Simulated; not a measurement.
# The cost of calculations on C5H2AlClF6O3

C5H2AlClF6O3 (SMILES [OH][Al-]1([Cl])[O]C(C(F)(F)F)=CC(C(F)(F)F)=[O+]1) has 18 atoms, and is taken here as neutral and with spin multiplicity 1. A run at the CCSD(T)/def2-TZVPP level (546 basis functions) finished in 96 s, on one NVIDIA H100 GPU and 10 threads of an AMD EPYC 7R13 (Zen 3).

Neighbour distances include: Al–Cl 2.09 Å, Al–O 1.68 to 1.83 Å, C–F 1.33 Å, C–O 1.26 Å. Single points, run with an electronic-structure code. Each run used one NVIDIA H100 GPU and 10 threads of an AMD EPYC 7R13 (Zen 3).

| Method | Basis | Energy (hartree) | Correlation energy (hartree) | HOMO–LUMO gap (eV) | Dipole (D) | Wall time | Notes |
| --- | --- | --- | --- | --- | --- | --- | --- |
| LDA | def2-TZVPP (546 functions) | −1710.20490 | – | 2.79 | – | 2.4 s |  |
| revPBE-D4 | def2-TZVPP (546 functions) | −1719.37914 | – | 2.93 | – | 2.2 s |  |
| B97M-V | def2-TZVPP (546 functions) | −1719.35711 | – | 3.44 | – | 3.3 s |  |
| r²SCAN-D4 | def2-TZVPP (546 functions) | −1719.31126 | – | 3.27 | 4.13 | 2.9 s | also forces |
| HF | x2c-TZVPPall (546 functions) | −1716.44596 | – | – | 4.82 | 11 s | also forces |
| HSE06-D4 | def2-TZVPP (546 functions) | −1718.47208 | – | 4.22 | – | 2.5 s |  |
| LC-ωPBE | def2-TZVPP (546 functions) | −1718.99393 | – | 9.76 | – | 2.6 s |  |
| PBE0-D4 | def2-TZVPP (546 functions) | −1718.52943 | – | 5.00 | – | 2.3 s |  |
| PBE-QIDH | def2-TZVPP (546 functions) | −1718.20765 | – | – | – | 3.8 s | 24 frozen orbitals |
| MP2 | def2-QZVPP (998 functions) | −1717.38881 | −3.47307 | – | – | 6.5 s | 24 frozen orbitals |
| RPA@PBE | def2-TZVPP (546 functions) | −1718.47260 | −4.82557 | – | – | 3.9 s | 24 frozen orbitals |
| CCSD(T) | def2-TZVPP (546 functions) | −1717.19453 | −3.34277 | – | – | 96 s | 24 frozen orbitals |

No ratio to LDA/def2-TZVPP is drawn for the higher levels, because of different settings or a GPU on a shared host.

The CCSD(T)/def2-TZVPP run was launched with `dft run in.yaml --threads 10 --pin off --events-out ev --progress --plain --max-ram 110592MiB --backend cuda --devices 0, --max-vram 75GiB`.

Times are wall-clock times, each measured once on a shared host, where other jobs can slow it. The times of the program are those of a development build of December 2026. Unless noted, its times include a search for a lower state from other starts. Results belong to these settings; their convergence is not shown here.
